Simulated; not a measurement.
# Timings for CH3Cl3NV: RPBE, CAM-B3LYP and more

CH3Cl3NV has 9 atoms, and is taken here with a charge of −1 and with spin multiplicity 2. A run at the CAM-B3LYP-D3(BJ)-ATM/cc-pVDZ level (140 basis functions) needed 2.7 min, on 4 threads of an Intel Xeon Platinum 8375C (Ice Lake). Every run below took under five minutes.

Neighbour distances: V–Cl 2.15 Å, V–N 1.59 Å, C–N 1.41 Å, C–H 1.09 Å. Single points, run with an electronic-structure code. Settings: unrestricted. Hardware for each run: 4 threads of an Intel Xeon Platinum 8375C (Ice Lake).
- RPBE (def2-TZVPP, 294 functions): 95 s; energy −2419.43311 hartree
- CAM-B3LYP-D3(BJ)-ATM (cc-pVDZ, 140 functions; also forces): 2.7 min; energy −2419.59900 hartree
- revPBE0 (cc-pVDZ, 140 functions; also forces): 71 s; energy −2419.17720 hartree

No ratio to RPBE/def2-TZVPP is drawn for CAM-B3LYP-D3(BJ)-ATM/cc-pVDZ or revPBE0/cc-pVDZ, since the runs differ in settings.

The CAM-B3LYP-D3(BJ)-ATM/cc-pVDZ run was launched with `dft run in.yaml --threads 4 --pin off --events-out ev --progress --plain --max-ram 11315MiB`.

Times are wall-clock times, each measured once on a host shared with other jobs, which makes it rough. The times of the program are those of a development build of December 2026. Unless noted, its times include a search for a lower state from other starts. The results hold for the settings shown, and need not be converged.
